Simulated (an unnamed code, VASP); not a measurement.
# Timings for ZrAg2: r²SCAN

The system is a crystal of composition ZrAg2. A relaxation of cell and atoms at the r²SCAN+rVV10 level (3 atoms, 12×12×4 k mesh) finished in 31 min in VASP, with 1 MPI rank on an Intel Xeon.

Starting cell: 3 atoms, space group P-3m1, edges of 2.923, 2.923 and 7.404 Å, angles of 90°, 90° and 120°, 18.26 Å³ per atom. Relaxation of cell and atoms, computed with VASP 6.6.1. Settings: plane waves to 550 eV with PAW (Ag, Zr_sv); a 12×12×4 k mesh; no spin polarisation. r²SCAN+rVV10 took 31 min with 1 MPI rank on an Intel Xeon. Result: relaxed volume 18.76 Å³/atom, no gap.

The time of r²SCAN+rVV10 includes a first relaxation with PBE, which took 3.9 min.

Starting cell: 3 atoms, space group P-3m1, edges of 3.417, 3.417 and 5.593 Å, angles of 90°, 90° and 120°, 18.85 Å³ per atom. Relaxation of cell and atoms, run with the unnamed code. Settings: plane waves to 420 eV with PAW; a 9×9×4 k mesh; no spin polarisation; PBEsol. Result: relaxed volume 18.26 Å³/atom, no gap.

Each step of the r²SCAN+rVV10 run was launched with `mpirun -np 1 vasp_std > vasp.out`.

Each time is the wall time of a single run on a host shared with other jobs, which makes it rough. Results belong to these settings; their convergence is not shown here.
